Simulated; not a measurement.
# Timings for C6H5N: PBE, PBE0 and more

C6H5N has 12 atoms, and is taken here with a charge of +1 and with spin multiplicity 2. A run at the PBE0-D4/def2-SVP level (123 basis functions) finished in 3.6 s, on 4 threads of an Arm Neoverse V2.

Neighbour distances: C–N 1.32 to 1.39 Å, C–C 1.21 to 1.45 Å, N–H 1.01 Å, C–H 1.07 to 1.08 Å. Single points, computed with an electronic-structure code. Settings: unrestricted. Each one ran with 4 threads of an Arm Neoverse V2.

| Method | Basis | Energy (hartree) | Wall time | Notes |
| --- | --- | --- | --- | --- |
| LDA | def2-TZVPP | −283.56394 | 4.0 s |  |
| PBE-D4 | def2-TZVPP | −285.78981 | 7.5 s |  |
| r²SCAN-D4 | def2-TZVPP | −285.97814 | 14 s |  |
| B3LYP-D4 | def2-TZVPP | −286.15980 | 12 s |  |
| PBE0-D4 | def2-SVP (123 functions) | −285.49535 | 3.6 s |  |
| ωB97M-V | def2-TZVPP | −286.02859 | 34 s |  |
| B2PLYP | def2-TZVPP | −285.89223 | 18 s | 7 frozen orbitals |

No ratio to PBE-D4/def2-TZVPP is drawn for the higher levels, because of different settings or searches for a lower state.

The PBE0-D4/def2-SVP run was launched with `dft run input.yaml --threads 4 --pin off --max-ram 10240MiB --backend cpu --events-out ev --progress --plain --runs-dir out`.

Times are wall-clock times, each measured once on a shared host, where other jobs can slow it. The times of the program are those of a development build of December 2026. Unless noted, its times include a search for a lower state from other starts. Results belong to these settings; their convergence is not shown here.
